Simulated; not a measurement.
# Timings for Sb2As2: PBE, CCSD(T) and more

Sb2As2 has 4 atoms, and is taken here as neutral and with spin multiplicity 1. A run at the CCSD(T)/def2-SVP level (116 basis functions) took 14 s, on 4 threads of an AMD EPYC 7R43 (Zen 3), building on an earlier run. Every run below took under a minute.

Neighbour distances: Sb–Sb 2.80 Å, Sb–As 2.64 Å, As–As 2.45 Å. Single points, run with an electronic-structure code. Settings: no search from other starts; core potential; started from an earlier run. Each one ran with 4 threads of an AMD EPYC 7R43 (Zen 3).

| Method | Basis | Energy (hartree) | Correlation energy (hartree) | HOMO–LUMO gap (eV) | Wall time | Notes |
| --- | --- | --- | --- | --- | --- | --- |
| BLYP-D4 | def2-TZVP (196 functions) | −4952.42131 | – | 3.41 | 4.7 s |  |
| PBE-D4 | def2-TZVP (196 functions) | −4951.74753 | – | 3.50 | 3.5 s |  |
| B97M-V | def2-TZVP (196 functions) | −4951.55473 | – | 3.80 | 15 s |  |
| r²SCAN-D4 | def2-TZVP (196 functions) | −4952.57640 | – | 3.82 | 8.5 s |  |
| HSE06-D4 | def2-TZVP (196 functions) | −4951.88584 | – | 4.25 | 9.5 s |  |
| r²SCAN0-D4 | def2-TZVP (196 functions) | −4952.48387 | – | 5.16 | 14 s |  |
| ωB97M-V | def2-TZVP (196 functions) | −4952.06981 | – | 8.31 | 21 s |  |
| B2PLYP | def2-TZVP (196 functions) | −4951.24441 | – | – | 14 s | 26 frozen orbitals |
| MP2 | def2-TZVP (196 functions) | −4948.25302 | −1.22336 | – | 11 s | 26 frozen orbitals |
| RPA@PBE | def2-TZVP (196 functions) | −4948.60903 | −1.64623 | – | 11 s | 26 frozen orbitals |
| CCSD(T) | def2-SVP (116 functions) | −4947.17024 | −0.71894 | – | 14 s | 26 frozen orbitals |

No ratio to PBE-D4/def2-TZVP is drawn for the higher levels, because of different settings or a start from an earlier run.

The CCSD(T)/def2-SVP run was launched with `dft run in.yaml --threads 4 --pin off --events-out ev --progress --plain --max-ram 3916MiB`.

Times are wall-clock times, each measured once on a host shared with other jobs, which makes it rough. The program was a development build of December 2026, and later builds may differ in speed. Results belong to these settings; their convergence is not shown here.
